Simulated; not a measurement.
What PBEsol and HSE06 cost for Pb16Se15S

The system is a periodic cell of composition Pb16Se15S. A run at the HSE06 level (64 atoms, 1×1×1 k mesh) needed 42 s, on one NVIDIA GB200 GPU and 8 threads of an Arm Neoverse V2.

Cell: 64 atoms, edges of 12.174 Å, angles of 90°, 28.19 Å³ per atom. Single point with forces, populations and analysis of states, computed with an electronic-structure code. Settings: plane waves to 420 eV with PAW; a 1×1×1 k mesh; no spin polarisation. HSE06 took 42 s on one NVIDIA GB200 GPU and 8 threads of an Arm Neoverse V2. Result: gap 0.69 eV, largest force 0.078 eV/Å.

Starting cell: 64 atoms, edges of 12.176 Å, angles of 90°, 28.21 Å³ per atom. Relaxation of the atoms and part of the cell, computed with an electronic-structure code. Further output: populations. Settings: plane waves to 420 eV with PAW; a 1×1×1 shifted k mesh; no spin polarisation; symmetry off. PBEsol took 5.8 s on one NVIDIA GB200 GPU and 8 threads of an Arm Neoverse V2. Result: relaxed volume 28.19 Å³/atom, gap 1.38 eV.

The HSE06 run was launched with:
    dft run in.yaml --threads 8 --pin off --max-ram 118750MiB --runs-dir r --events-out ev --progress --plain --backend cuda --devices 0, --max-vram 170GiB

Times are wall-clock times, each measured once on a shared host, where other jobs can slow it. Other jobs may have used the GPU too. The times of the program are those of a development build of December 2026. Gaps are read on the k mesh, which can miss the band edges. The results hold for the settings shown, and need not be converged.
